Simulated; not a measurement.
# Timings for CsMgCl3: PBEsol and r²SCAN

The system is a crystal of composition CsMgCl3. A relaxation of cell and atoms at the r²SCAN+rVV10 level (10 atoms, 4×4×4 k mesh) finished in 50 s, on 4 threads of an Arm Neoverse V1.

Starting cell: 10 atoms, space group Pm-3m, edges of 7.117 Å, angles of 60°, 25.49 Å³ per atom. Relaxation of cell and atoms, run with an electronic-structure code. Settings: plane waves to 500 eV with PAW; a 4×4×4 k mesh; no spin polarisation. r²SCAN+rVV10 took 50 s on 4 threads of an Arm Neoverse V1. Result: relaxed volume 25.63 Å³/atom, gap 5.03 eV.

Starting cell: 10 atoms, space group R3c, edges of 7.457 Å, angles of 58.7°, 28.47 Å³ per atom. Relaxation of cell and atoms, computed with an electronic-structure code. Settings: plane waves to 420 eV with PAW; a 4×4×4 k mesh; no spin polarisation. PBEsol took 27 s on 4 threads of an Arm Neoverse V1. Result: relaxed volume 25.49 Å³/atom, gap 4.11 eV.

The r²SCAN+rVV10 run was launched with `dft run input.yaml --threads 4 --pin off --max-ram 4608MiB --backend cpu --events-out ev --progress --plain --runs-dir out`.

Each time is the wall time of a single run on a host shared with other jobs, which makes it rough. The program was a development build of December 2026, and later builds may differ in speed. Gaps are read on the k mesh, which can miss the band edges. Results belong to these settings; their convergence is not shown here.
